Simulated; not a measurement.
# The cost of calculations on C4H9GeN

C4H9GeN (SMILES C=C(N)C=[CH][GeH3]) has 15 atoms, and is taken here as neutral and with spin multiplicity 1. A run at the r²SCAN-D4/def2-SVP level (147 basis functions) took 5.7 s, on 2 threads of an Intel Xeon at 2.5 GHz (Skylake/Cascade Lake).

Neighbour distances include: Ge–C 1.94 Å, C–N 1.39 Å, C–C 1.33 to 1.46 Å, Ge–H 1.49 to 1.50 Å. Single points, run with an electronic-structure code. Hardware for each run: 2 threads of an Intel Xeon at 2.5 GHz (Skylake/Cascade Lake).

| Method | Basis | Energy (hartree) | HOMO–LUMO gap (eV) | Wall time | Notes |
| --- | --- | --- | --- | --- | --- |
| r²SCAN-D4 | def2-SVP (147 functions) | −2288.99491 | 3.47 | 5.7 s | no search from other starts |
| HF | STO-3G (52 functions) | −2260.28433 | – | 1.1 s |  |

No cost ratio is given, since the runs differ in settings.

The r²SCAN-D4/def2-SVP run was launched with `dft run input.yaml --threads 2 --pin off --max-ram 5220MiB --events-out events.jsonl --progress --plain --runs-dir runs`.

Each time is the wall time of a single run on a shared host, where other jobs can slow it. The times of the program are those of a development build of December 2026. Unless noted, its times include a search for a lower state from other starts. Results belong to these settings; their convergence is not shown here.
